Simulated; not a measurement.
# Timings for CHF3OSi: HF and r²SCAN

CHF3OSi (SMILES F[Si]OC(F)F) has 7 atoms, and is taken here as neutral and with spin multiplicity 1. A run at the r²SCAN-D4/def2-SVP level (93 basis functions) needed 5.1 s, on 1 thread of an AMD EPYC (Zen 3).

Neighbour distances include: Si–F 1.63 Å, Si–O 1.63 Å, C–F 1.35 Å, C–O 1.33 Å. Single points, computed with an electronic-structure code. Each one ran with 1 thread of an AMD EPYC (Zen 3).
- r²SCAN-D4 (def2-SVP, 93 functions; no search from other starts): 5.1 s; energy −702.40021 hartree, HOMO–LUMO gap 4.52 eV
- HF (STO-3G, 35 functions): 0.69 s; energy −691.57380 hartree

No cost ratio is given, since the runs differ in settings.

The r²SCAN-D4/def2-SVP run was launched with `dft run input.yaml --threads 1 --pin off --max-ram 2610MiB --events-out events.jsonl --progress --plain --runs-dir runs`.

Times are wall-clock times, each measured once on a shared host, where other jobs can slow it. The times of the program are those of a development build of December 2026. Unless noted, its times include a search for a lower state from other starts. The results hold for the settings shown, and need not be converged.
